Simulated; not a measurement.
Mg3S3: results and run times by method

Mg3S3 has 6 atoms, and is taken here as neutral and with spin multiplicity 1. A run at the PBE0-D4/def2-TZVP level (207 basis functions) finished in 3.9 s, on 4 threads of an Arm Neoverse V2. Every run below took under ten seconds.

Neighbour distances: S–S 2.20 Å, Mg–S 2.30 to 2.61 Å, Mg–Mg 3.07 Å. Single points, run with an electronic-structure code. Settings: def2-TZVP (207 functions); no search from other starts. Hardware for each run: 4 threads of an Arm Neoverse V2.

Method     Energy (hartree)  HOMO–LUMO gap (eV)  Wall time  Notes
PBE-D4     −1794.13289       0.39                2.1 s      started from an earlier run
r²SCAN-D4  −1794.83847       0.38                5.5 s      started from an earlier run
PBE0-D4    −1794.27004       1.24                3.9 s

No ratio to PBE-D4 is drawn for r²SCAN-D4 or PBE0-D4, because of different settings or a start from an earlier run.

The PBE0-D4 run was launched with:
    dft run in.yaml --threads 4 --pin off --events-out ev --progress --plain --max-ram 4787MiB

Each time is the wall time of a single run on a host shared with other jobs, which makes it rough. The program was a development build of December 2026, and later builds may differ in speed. The results hold for the settings shown, and need not be converged.
